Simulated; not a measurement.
# Timings for Si48C48F: PBE, HSE06 and more

The system is a supercell of composition Si48C48F. A run at the HSE06 level (97 atoms, 1×1×1 shifted k mesh) finished in 20 min, on 7 threads of an Arm Neoverse V2.

Cell: 97 atoms, edges of 9.234, 10.663 and 10.076 Å, angles of 90°, 10.23 Å³ per atom. Single points with forces, populations and analysis of states, computed with an electronic-structure code. Settings: a 1×1×1 shifted k mesh; spin-polarised; symmetry off.

| Method | Basis | Gap (eV) | Largest force (eV/Å) | Net moment (μB) | Wall time | Hardware |
| --- | --- | --- | --- | --- | --- | --- |
| LDA | PAW, 420 eV | 0.68 | 0.212 | 1.00 | 6.3 s | 1 × NVIDIA H100 + 4 threads, AMD EPYC 7R13 (Zen 3) |
| PBE | PAW, 420 eV | 1.00 | 0.082 | 1.00 | 6.1 s | 1 × NVIDIA H100 + 4 threads, AMD EPYC 7R13 (Zen 3) |
| r²SCAN | PAW, 500 eV | 1.66 | 0.492 | 1.00 | 10 s | 1 × NVIDIA H100 + 4 threads, AMD EPYC 7R13 (Zen 3) |
| HSE06 | PAW, 420 eV | 2.31 | 0.521 | 1.00 | 20 min | 7 threads, Arm Neoverse V2 |
| PBE0 | PAW, 420 eV | 3.07 | 0.522 | 1.00 | 55 s | 1 × NVIDIA H100 + 4 threads, AMD EPYC 7R13 (Zen 3) |

No ratio to PBE is drawn for r²SCAN, HSE06 or PBE0, because of different hardware or settings or searches for a lower state. The gap is 1.31 eV wider with HSE06 than with PBE.

The HSE06 run was launched with `dft run in.yaml --threads 7 --pin off --max-ram 13300MiB --runs-dir r --events-out ev --progress --plain`.

Times are wall-clock times, each measured once on a shared host, where other jobs can slow it. Other jobs may have used the GPU too. The times of the program are those of a development build of December 2026. With spin, its times can include a search for a lower state. Gaps lie between the cell's highest filled and lowest empty level on the k mesh. The results hold for the settings shown, and need not be converged.
